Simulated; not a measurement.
# C4H6BrFO: results and run times by method

C4H6BrFO (SMILES CC1(F)OC1CBr) has 13 atoms, and is taken here as neutral and with spin multiplicity 1. A run at the CCSD(T)/def2-SVP level (146 basis functions) took 12 s, on 4 threads of an AMD EPYC 9R45 (Zen 5).

Neighbour distances include: C–Br 1.97 Å, C–F 1.37 Å, C–O 1.39 to 1.45 Å, C–C 1.47 to 1.50 Å. Single points, run with an electronic-structure code. Each run used 4 threads of an AMD EPYC 9R45 (Zen 5).
- MP2 (def2-TZVPP, 318 functions; 15 frozen orbitals): 3.3 s; energy −2903.20825 hartree, correlation energy −1.42566 hartree
- CCSD(T) (def2-SVP, 146 functions; 15 frozen orbitals): 12 s; energy −2902.30136 hartree, correlation energy −1.22451 hartree

No ratio is drawn from the two times, since the runs differ in settings.

Another geometry was used too. Neighbour distances include: C–Br 1.95 Å, C–F 1.37 Å, C–O 1.37 to 1.41 Å, C–C 1.47 to 1.50 Å. Single point, run with an electronic-structure code. Settings: def2-SVP (146 functions); no search from other starts. r²SCAN-D4 took 0.68 s on 4 threads of an AMD EPYC 9R45 (Zen 5). Result: energy −2904.48898 hartree.

The CCSD(T)/def2-SVP run was launched with `dft run input.yaml --threads 4 --pin off --max-ram 7830MiB --events-out events.jsonl --progress --plain --runs-dir runs`.

Each time is the wall time of a single run on a shared host, where other jobs can slow it. The times of the program are those of a development build of December 2026. Unless noted, its times include a search for a lower state from other starts. The results hold for the settings shown, and need not be converged.
